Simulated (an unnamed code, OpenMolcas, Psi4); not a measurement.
BeH2O2: results and run times by method

BeH2O2 has 5 atoms, and is taken here as neutral and with spin multiplicity 1. A run at the CCSD(T)/def2-TZVPP level (109 basis functions) finished in 2.1 s in the unnamed code, on 4 threads of an Arm Neoverse V1, building on an earlier run.

Neighbour distances: Be–O 1.43 Å, O–H 0.95 Å. Single points, run with the unnamed code. Settings: no search from other starts. Each one ran with 4 threads of an Arm Neoverse V1.

Method        Basis                       Energy (hartree)  Correlation energy (hartree)  HOMO–LUMO gap (eV)  Wall time  Notes
LDA           def2-TZVP (93 functions)    −165.29128        –                             6.30                0.20 s     started from an earlier run
revPBE-D4     def2-TZVP (93 functions)    −166.53546        –                             6.08                0.35 s     started from an earlier run
B97M-V        def2-TZVP (93 functions)    −166.55801        –                             6.69                1.1 s      started from an earlier run
r²SCAN-D4     def2-TZVP (93 functions)    −166.50132        –                             7.15                0.70 s     started from an earlier run
HF            6-31G (31 functions)        −165.59339        –                             16.87               0.10 s
CAM-B3LYP-D4  def2-TZVP (93 functions)    −166.53177        –                             10.59               0.40 s     started from an earlier run
r²SCANh-D4    def2-TZVP (93 functions)    −166.49162        –                             7.97                0.75 s     started from an earlier run
ωB97M-V       def2-TZVP (93 functions)    −166.53460        –                             11.85               1.1 s      started from an earlier run
PBE-QIDH      def2-TZVP (93 functions)    −166.37974        –                             –                   0.55 s     2 frozen orbitals; started from an earlier run
MP2           def2-TZVP (93 functions)    −166.27116        −0.55205                      –                   0.20 s     2 frozen orbitals; started from an earlier run
RPA@PBE       def2-TZVP (93 functions)    −166.54264        −0.84910                      –                   0.55 s     2 frozen orbitals; started from an earlier run
CCSD(T)       def2-TZVPP (109 functions)  −166.30754        −0.58433                      –                   2.1 s      2 frozen orbitals; started from an earlier run

No ratio to LDA/def2-TZVP is drawn for the higher levels, because of different settings or a start from an earlier run.

Another geometry was used too. Neighbour distances: Be–O 1.38 Å, O–H 0.94 Å. Single points, computed with Psi4 1.11.

Method   Basis                     Energy (hartree)  Correlation energy (hartree)  HOMO–LUMO gap (eV)  Dipole (D)  Hardware                                               Notes
ωB97M-V  def2-TZVP (93 functions)  −166.52741        –                             11.77               0.10        1 thread, Intel Xeon Platinum 8488C (Sapphire Rapids)
B2PLYP   def2-TZVP (93 functions)  −166.47515        –                             –                   –           1 thread, Intel Xeon Platinum 8488C (Sapphire Rapids)  2 frozen orbitals; density fitting for correlation
MP2      def2-TZVP (93 functions)  −166.26342        −0.55007                      –                   –           1 thread, AMD EPYC 9R45 (Zen 5)                        2 frozen orbitals
MP3      6-311+G** (78 functions)  −166.15150        −0.44952                      –                   –           1 thread, AMD EPYC 9R45 (Zen 5)                        3 frozen orbitals; density fitting; density fitting for correlation
CCSD(T)  6-31+G** (67 functions)   −166.10732        −0.44652                      –                   –           1 thread, Intel Xeon Platinum 8581C (Emerald Rapids)   no frozen orbitals; Cartesian functions

No ratio to ωB97M-V/def2-TZVP is drawn for the higher levels, since the runs differ in hardware or settings. A busy host probably lengthened the runs of ωB97M-V/def2-TZVP and B2PLYP/def2-TZVP.

The geometry is the same as just above. Single points, computed with OpenMolcas 26.06. Hardware for each run: 1 thread of an Arm Neoverse V1.

Method  Basis                       Energy (hartree)  Correlation energy (hartree)  HOMO–LUMO gap (eV)  Dipole (D)  Notes
r²SCAN  aug-cc-pVDZ (87 functions)  −166.44947        –                             7.08                0.09        also forces
HF      def2-SVP (47 functions)     −165.50698        –                             15.52               0.11        also forces
PBE0    def2-SVP (47 functions)     −166.18635        –                             8.85                0.10        also forces
MP2     def2-SVP (47 functions)     −165.91565        −0.40866                      –                   –           2 frozen orbitals

No ratio to r²SCAN/aug-cc-pVDZ is drawn for PBE0/def2-SVP or MP2/def2-SVP, since the runs differ in settings.

The CCSD(T)/def2-TZVPP run was launched with:
    dft run in.yaml --threads 4 --pin off --events-out ev --progress --plain --max-ram 3916MiB

Times are wall-clock times, each measured once on a host shared with other jobs, which makes it rough. The times of the unnamed code are those of a development build of December 2026. The results hold for the settings shown, and need not be converged.
